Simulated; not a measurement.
# The cost of calculations on B4SiN3H9

B4SiN3H9 (SMILES BN1BNBN([SiH3])B1) has 17 atoms, and is taken here as neutral and with spin multiplicity 1. A run at the CCSD(T)/def2-SVP level (161 basis functions) finished in 83 s, on 2 threads of an Arm Neoverse V2. Every run below took under five minutes.

Neighbour distances include: Si–N 1.77 Å, B–N 1.42 to 1.45 Å, Si–H 1.49 Å, N–H 1.01 Å. Single points, run with an electronic-structure code. Each one ran with 2 threads of an Arm Neoverse V2.
- PBE0 (def2-SVPD, 236 functions; also forces): 15 s; energy −558.09646 hartree, HOMO–LUMO gap 7.29 eV, dipole 1.65 D
- MP2 (def2-TZVPP, 385 functions; 12 frozen orbitals): 22 s; energy −557.78148 hartree, correlation energy −1.11845 hartree
- CCSD(T) (def2-SVP, 161 functions; 12 frozen orbitals): 83 s; energy −557.28376 hartree, correlation energy −1.01853 hartree

No ratio to PBE0/def2-SVPD is drawn for MP2/def2-TZVPP or CCSD(T)/def2-SVP, since the runs differ in settings.

Another geometry was used too. Neighbour distances include: Si–N 1.76 Å, B–N 1.41 to 1.44 Å, Si–H 1.46 to 1.47 Å, N–H 1.01 Å. Single point, run with an electronic-structure code. Settings: def2-SVP (161 functions); no search from other starts. r²SCAN-D4 took 3.9 s on 2 threads of an Arm Neoverse V2. Result: energy −558.34527 hartree, HOMO–LUMO gap 5.78 eV.

The CCSD(T)/def2-SVP run was launched with `dft run input.yaml --threads 2 --pin off --max-ram 5220MiB --events-out events.jsonl --progress --plain --runs-dir runs`.

Times are wall-clock times, each measured once on a host shared with other jobs, which makes it rough. The program was a development build of December 2026, and later builds may differ in speed. Unless noted, its times include a search for a lower state from other starts. The results hold for the settings shown, and need not be converged.
